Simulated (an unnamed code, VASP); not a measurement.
# Ir2Ni: results and run times by method

The system is a crystal of composition Ir2Ni. A run at the r²SCAN level (6 atoms, 6×6×6 k mesh) took 13 min in VASP, with 1 MPI rank on an AMD EPYC (Zen 5).

Starting cell: 6 atoms, space group I4/mcm, edges of 4.773 Å, angles of 102°, 102° and 125.7°, 13.10 Å³ per atom. Relaxation of cell and atoms, run with the unnamed code. Settings: plane waves to 420 eV with PAW; a 10×10×10 k mesh; no spin polarisation; PBEsol. Result: relaxed volume 13.09 Å³/atom, no gap.

Another cell: 6 atoms, space group I4/mcm, edges of 4.689 Å, angles of 104.6°, 104.6° and 119.7°, 12.90 Å³ per atom. Single point with forces, stress and populations, computed with VASP 6.6.1. Settings: plane waves to 660 eV with PAW (Ir, Ni); a 6×6×6 k mesh; spin-polarised. r²SCAN took 13 min with 1 MPI rank on an AMD EPYC (Zen 5). Result: no gap, pressure 10.9 GPa, largest force 1.300 eV/Å.

The forces show that the atoms are well away from equilibrium. The time of r²SCAN includes a first step with PBE, which took 3.7 min.

Each step of the r²SCAN run was launched with `mpirun -np 1 vasp_std > vasp.out`.

Each time is the wall time of a single run on a shared host, where other jobs can slow it. Some runs may not have reached the lowest state. Results belong to these settings; their convergence is not shown here.
